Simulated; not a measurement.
# CaYHg2: results and run times by method

The system is a crystal of composition CaYHg2. A relaxation of cell and atoms at the r²SCAN level (4 atoms, 12×12×12 k mesh) needed 93 s, on 1 thread of an Arm Neoverse V1.

Starting cell: 4 atoms, space group Fm-3m, edges of 5.258 Å, angles of 60°, 25.69 Å³ per atom. Relaxations of cell and atoms, run with an electronic-structure code. Settings: a 12×12×12 k mesh; no spin polarisation. Hardware for each run: 1 thread of an Arm Neoverse V1.
- PBE (plane waves to 420 eV with PAW): 61 s; relaxed volume 26.31 Å³/atom, no gap
- r²SCAN (plane waves to 500 eV with PAW): 93 s; relaxed volume 25.61 Å³/atom, no gap

No ratio is drawn from the two times, since the runs differ in settings.

The r²SCAN run was launched with `dft run input.yaml --threads 1 --pin off --max-ram 2560MiB --backend cpu --events-out ev --progress --plain --runs-dir out`.

Each time is the wall time of a single run on a shared host, where other jobs can slow it. The times of the program are those of a development build of December 2026. Results belong to these settings; their convergence is not shown here.
